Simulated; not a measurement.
How long does CCSDT(Q) take for Al2SiH?

Al2SiH has 4 atoms, and is taken here with a charge of +1 and with spin multiplicity 3, which need not be its ground state. A run at the CCSDT(Q)/cc-pVDZ level (59 basis functions) took 48 s, on 1 thread of an Arm Neoverse V1. Every run below took under a minute.

Neighbour distances: Al–Si 2.36 to 2.54 Å, Al–H 1.58 Å. Single points, run with an electronic-structure code. Each run used 1 thread of an Arm Neoverse V1.

Method            Basis                    Energy (hartree)  Correlation energy (hartree)  Wall time  Notes
PBE               cc-pVDZ (59 functions)   −774.19090        –                             6.0 s      unrestricted
r²SCAN            cc-pVDZ (59 functions)   −774.51996        –                             17 s       unrestricted
HF                cc-pVDZ (59 functions)   −773.06144        –                             1.9 s      unrestricted
B3LYP             cc-pVDZ (59 functions)   −774.66787        –                             3.2 s      unrestricted
PBE0              cc-pVDZ (59 functions)   −774.26140        –                             3.2 s      unrestricted
ωB97M-V           cc-pVDZ (59 functions)   −774.56067        –                             14 s       unrestricted
B2PLYP            cc-pVDZ (59 functions)   −774.24610        –                             3.6 s      15 frozen orbitals; unrestricted
MP2               def2-SVP (59 functions)  −772.94452        −0.13984                      2.9 s      15 frozen orbitals; unrestricted; also forces
RPA@PBE           cc-pVDZ (59 functions)   −773.36326        −0.32879                      12 s       15 frozen orbitals; unrestricted
SC-NEVPT2(10,10)  cc-pVDZ (59 functions)   −773.21254        –                             50 s       frozen core; restricted open-shell
CCSD(T)           cc-pVDZ (59 functions)   −773.25512        −0.19368                      8.5 s      15 frozen orbitals; unrestricted
CCSDT(Q)          cc-pVDZ (59 functions)   −773.25765        −0.19622                      48 s       15 frozen orbitals; unrestricted

No ratio to PBE/cc-pVDZ is drawn for the higher levels, because of different settings or searches for a lower state. CCSDT(Q)/cc-pVDZ lies 2.53 millihartree below CCSD(T)/cc-pVDZ.

The CCSDT(Q)/cc-pVDZ run was launched with:
    dft run in.yaml --threads 1 --pin off --events-out ev --progress --plain --max-ram 2393MiB

Times are wall-clock times, each measured once on a host shared with other jobs, which makes it rough. The program was a development build of December 2026, and later builds may differ in speed. Unless noted, its times include a search for a lower state from other starts. The results hold for the settings shown, and need not be converged.
